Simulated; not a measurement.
# BN2H7S at 2 levels of theory: results, times and hardware

BN2H7S has 11 atoms, and is taken here as neutral and with spin multiplicity 1. A geometry optimisation at the PBE0-D4/def2-SVP level (95 basis functions) finished in 36 s, on 2 threads of an Arm Neoverse N1. Every run below took under a minute.

Neighbour distances at the start include: B–S 1.87 Å, B–N 1.39 Å, S–H 1.35 Å, N–H 1.01 to 1.04 Å. No bond of normal length joins BNH4S and NH3, which come within 2.60 Å. Geometry optimisation, computed with an electronic-structure code. Settings: def2-SVP (95 functions). PBE0-D4 took 36 s on 2 threads of an Arm Neoverse N1. Result: energy −536.29578 hartree, dipole 2.09 D.

Neighbour distances at the start include: B–S 1.88 Å, B–N 1.40 Å, S–H 1.35 Å, N–H 1.01 to 1.04 Å. No bond of normal length joins BNH4S and NH3, which come within 2.60 Å. Geometry optimisation, run with an electronic-structure code. Settings: 6-31G* (78 functions). B3LYP took 43 s on 1 thread of an Arm Neoverse V1. Result: energy −536.81714 hartree, dipole 1.03 D.

The PBE0-D4/def2-SVP run was launched with `dft run input.yaml --threads 2 --pin off --max-ram 3072MiB --backend cpu --events-out ev --progress --plain --runs-dir out`.

Times are wall-clock times, each measured once on a host shared with other jobs, which makes it rough. The times of the program are those of a development build of December 2026. Unless noted, its times include a search for a lower state from other starts. Results belong to these settings; their convergence is not shown here.
